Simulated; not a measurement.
# The cost of calculations on Rb2MoO2F4

The system is a crystal of composition Rb2MoO2F4. A run at the r²SCAN level (18 atoms, 5×5×4 k mesh) finished in 4.0 min, on 1 thread of an Arm Neoverse V1. Every run below took under five minutes.

Cell: 18 atoms, space group Cmc2_1, edges of 7.834, 7.834 and 7.195 Å, angles of 90°, 90° and 134.4°, 17.53 Å³ per atom. Single points with forces, stress, populations and field gradients, computed with an electronic-structure code. Settings: a 5×5×4 k mesh; no spin polarisation. Each run used 1 thread of an Arm Neoverse V1.

| Method | Basis | Gap (eV) | Pressure (GPa) | Largest force (eV/Å) | Wall time | Notes |
| --- | --- | --- | --- | --- | --- | --- |
| PBE | PAW, 420 eV | 3.35 | −1.6 | 0.996 | 2.2 min | also fields on a grid |
| r²SCAN | PAW, 500 eV | 3.68 | −4.8 | 1.595 | 4.0 min |  |

No ratio is drawn from the two times, since the runs differ in settings. The forces show that the atoms are well away from equilibrium.

The r²SCAN run was launched with `dft run input.yaml --threads 1 --pin off --max-ram 2560MiB --backend cpu --events-out ev --progress --plain --runs-dir out`.

Each time is the wall time of a single run on a host shared with other jobs, which makes it rough. The program was a development build of December 2026, and later builds may differ in speed. Gaps are read on the k mesh, which can miss the band edges. Results belong to these settings; their convergence is not shown here.
